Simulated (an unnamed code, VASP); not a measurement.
# The cost of calculations on Na4CoO3

The system is a crystal of composition Na4CoO3. A run at the r²SCAN+U level (16 atoms, 5×5×3 k mesh) needed 48 s in the unnamed code, on 6 threads of an AMD EPYC 7R43 (Zen 3).

Cell: 16 atoms, space group Cc, edges of 6.203, 6.203 and 8.130 Å, angles of 111.1°, 111.1° and 55.2°, 14.67 Å³ per atom. Single point with forces, stress, populations and field gradients, run with VASP 6.6.1. Settings: plane waves to 520 eV with PAW (Co, Na_pv, O); a 5×5×3 k mesh; spin-polarised; PBEsol+U (U = 3.3 eV on Co). Result: gap 1.40 eV, pressure −0.9 GPa, largest force 0.314 eV/Å.

Cell: 16 atoms, space group Cc, edges of 6.203, 6.203 and 8.130 Å, angles of 111.1°, 111.1° and 55.2°, 14.67 Å³ per atom. Single point with forces and stress, run with the unnamed code. Settings: plane waves to 500 eV with PAW (an earlier set); a 5×5×3 k mesh; no spin polarisation. r²SCAN+U (U = 3 eV on Co) took 48 s on 6 threads of an AMD EPYC 7R43 (Zen 3). Result: no gap, pressure 0.9 GPa, largest force 2.506 eV/Å.

The forces show that the atoms are well away from equilibrium.

The r²SCAN+U run was launched with `dft run input.yaml --threads 6 --pin off --max-ram 14336MiB --backend cpu --events-out ev --progress --plain --runs-dir out`.

Each time is the wall time of a single run on a shared host, where other jobs can slow it. The times of the unnamed code are those of a development build of December 2026. Gaps are read on the k mesh, which can miss the band edges. The results hold for the settings shown, and need not be converged.
